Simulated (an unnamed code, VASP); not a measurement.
Mg2BeS3: results and run times by method

The system is a crystal of composition Mg2BeS3. A relaxation of cell and atoms at the r²SCAN+rVV10 level (6 atoms, 8×8×2 k mesh) took 48 min in VASP, with 1 MPI rank on an Intel Xeon.

Starting cell: 6 atoms, space group P-4m2, edges of 3.398, 3.398 and 10.145 Å, angles of 90°, 19.52 Å³ per atom. Relaxation of cell and atoms, run with VASP 6.6.1. Settings: plane waves to 660 eV with PAW (Be, Mg, S); an 8×8×2 k mesh; no spin polarisation. r²SCAN+rVV10 took 48 min with 1 MPI rank on an Intel Xeon. Result: relaxed volume 19.49 Å³/atom, gap 0.48 eV.

The time of r²SCAN+rVV10 includes a first relaxation with PBE, which took 16 min.

Starting cell: 6 atoms, space group P1, edges of 3.500, 3.401 and 10.069 Å, angles of 89.8°, 90.3° and 91.2°, 19.97 Å³ per atom. Relaxation of cell and atoms, run with the unnamed code. Settings: plane waves to 420 eV with PAW; a 6×6×2 k mesh; no spin polarisation; PBEsol. Result: relaxed volume 17.52 Å³/atom, gap 2.38 eV.

Each step of the r²SCAN+rVV10 run was launched with:
    mpirun -np 1 vasp_std > vasp.out

Times are wall-clock times, each measured once on a shared host, where other jobs can slow it. The unnamed code was a development build of December 2026. Gaps are read on the k mesh, which can miss the band edges. The results hold for the settings shown, and need not be converged.
